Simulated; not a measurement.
# Timings for CH3ClNO: PBE, CCSD(T) and more

CH3ClNO (SMILES NC=O.[Cl-]) has 7 atoms, and is taken here with a charge of −1 and with spin multiplicity 1. A run at the CCSD(T)/def2-TZVPPD level (216 basis functions) took 54 s, on 4 threads of an Arm Neoverse V1.

Neighbour distances: C–O 1.23 Å, C–N 1.33 Å, N–H 1.01 to 1.04 Å, C–H 1.11 Å. No bond of normal length joins Cl and CH3NO, which come within 2.05 Å. Single points, computed with an electronic-structure code. Hardware for each run: 4 threads of an Arm Neoverse V1.

| Method | Basis | Energy (hartree) | Correlation energy (hartree) | HOMO–LUMO gap (eV) | Wall time | Notes |
| --- | --- | --- | --- | --- | --- | --- |
| BLYP-D4 | def2-TZVPPD (216 functions) | −630.25806 | – | – | 1.5 s |  |
| PBE-D4 | def2-TZVPPD (216 functions) | −629.91489 | – | – | 1.3 s |  |
| B97M-V | def2-TZVPPD (216 functions) | −630.13469 | – | – | 4.7 s |  |
| r²SCAN-D4 | def2-TZVPPD (216 functions) | −630.16822 | – | – | 2.5 s |  |
| HF | STO-3G (27 functions) | −621.20449 | – | – | 0.10 s |  |
| B3LYP-D4 | def2-TZVPPD (216 functions) | −630.31836 | – | – | 2.0 s |  |
| HSE06-D4 | def2-TZVPPD (216 functions) | −629.93258 | – | – | 2.0 s |  |
| PBE0-D4 | def2-TZVPPD (216 functions) | −629.94894 | – | 5.99 | 1.9 s |  |
| B2PLYP | def2-TZVPPD (216 functions) | −630.03623 | – | – | 3.3 s | 8 frozen orbitals |
| MP2 | def2-QZVPPD (370 functions) | −629.50208 | −0.87978 | – | 9.0 s | 8 frozen orbitals |
| CCSD(T) | def2-TZVPPD (216 functions) | −629.48143 | −0.87812 | – | 54 s | 8 frozen orbitals |

At the same numerical settings on the same kind of machine, PBE0-D4/def2-TZVPPD took about 1.4 times as long as PBE-D4/def2-TZVPPD, B2PLYP/def2-TZVPPD about 2.5 times and CCSD(T)/def2-TZVPPD about 42 times. No ratio to PBE-D4/def2-TZVPPD is drawn for MP2/def2-QZVPPD, since the runs differ in settings.

The CCSD(T)/def2-TZVPPD run was launched with `dft run in.yaml --threads 4 --pin off --events-out ev --progress --plain --max-ram 9574MiB`.

Each time is the wall time of a single run on a shared host, where other jobs can slow it. The times of the program are those of a development build of December 2026. Unless noted, its times include a search for a lower state from other starts. The results hold for the settings shown, and need not be converged.
